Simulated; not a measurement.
What LDA and CCSD(T) cost for ZrS4

ZrS4 has 5 atoms, and is taken here as neutral and with spin multiplicity 1. A run at the CCSD(T)/def2-TZVPP level (224 basis functions) finished in 2.0 min, on 4 threads of an Arm Neoverse V2, building on an earlier run. Every run below took under five minutes.

Neighbour distances: Zr–S 2.23 Å, S–S 1.94 to 2.62 Å. Single points, computed with an electronic-structure code. Settings: no search from other starts. Each one ran with 4 threads of an Arm Neoverse V2.

Method     Basis                       Energy (hartree)  Correlation energy (hartree)  HOMO–LUMO gap (eV)  Wall time  Notes
LDA        def2-TZVP (188 functions)   −1634.37767       –                             0.04                1.3 s      core potential; started from an earlier run
revPBE-D4  def2-TZVP (188 functions)   −1639.71027       –                             0.09                2.0 s      core potential; started from an earlier run
r²SCAN-D4  def2-TZVP (188 functions)   −1639.83703       –                             0.15                5.0 s      core potential; started from an earlier run
HF         STO-3G (63 functions)       −5075.90948       –                             6.53                0.35 s
PBE0-D4    def2-TZVP (188 functions)   −1639.34824       –                             1.09                4.2 s      core potential; started from an earlier run
B2PLYP     def2-TZVP (188 functions)   −1639.31095       –                             –                   4.9 s      20 frozen orbitals; core potential; started from an earlier run
MP2        def2-TZVP (188 functions)   −1637.71372       −1.04609                      –                   2.2 s      20 frozen orbitals; core potential; started from an earlier run
CCSD(T)    def2-TZVPP (224 functions)  −1637.84135       −1.17098                      –                   2.0 min    20 frozen orbitals; core potential; started from an earlier run

No ratio to LDA/def2-TZVP is drawn for the higher levels, because of different settings or a start from an earlier run.

The CCSD(T)/def2-TZVPP run was launched with:
    dft run in.yaml --threads 4 --pin off --events-out ev --progress --plain --max-ram 4787MiB

Each time is the wall time of a single run on a shared host, where other jobs can slow it. The program was a development build of December 2026, and later builds may differ in speed. Results belong to these settings; their convergence is not shown here.
